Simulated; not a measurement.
How long does CCSD(T) take for C3H6GeOSi?

C3H6GeOSi (SMILES C#C[SiH]([GeH3])C=O) has 12 atoms, and is taken here as neutral and with spin multiplicity 1. A run at the CCSD(T)/def2-SVP level (136 basis functions) took 30 s, on 2 threads of an Intel Xeon Platinum 8259CL (Cascade Lake). Every run below took under a minute.

Neighbour distances include: Ge–Si 2.39 Å, Si–C 1.83 to 1.94 Å, C–O 1.21 Å, C–C 1.22 Å. Single points, run with an electronic-structure code. Hardware for each run: 2 threads of an Intel Xeon Platinum 8259CL (Cascade Lake).

Method   Basis                       Energy (hartree)  Correlation energy (hartree)  Wall time  Notes
MP2      def2-TZVPP (298 functions)  −2557.33155       −1.06260                      15 s       18 frozen orbitals
CCSD(T)  def2-SVP (136 functions)    −2556.64071       −0.96343                      30 s       18 frozen orbitals

No cost ratio is given, since the runs differ in settings.

Another geometry was used too. Neighbour distances include: Ge–Si 2.34 Å, Si–C 1.85 to 1.92 Å, C–O 1.21 Å, C–C 1.20 Å. Single point, run with an electronic-structure code. Settings: def2-SVP (136 functions); no search from other starts. r²SCAN-D4 took 2.8 s on 2 threads of an Intel Xeon Platinum 8259CL (Cascade Lake). Result: energy −2558.91411 hartree, HOMO–LUMO gap 3.32 eV.

The CCSD(T)/def2-SVP run was launched with:
    dft run input.yaml --threads 2 --pin off --max-ram 5220MiB --events-out events.jsonl --progress --plain --runs-dir runs

Each time is the wall time of a single run on a shared host, where other jobs can slow it. The program was a development build of December 2026, and later builds may differ in speed. Unless noted, its times include a search for a lower state from other starts. Results belong to these settings; their convergence is not shown here.
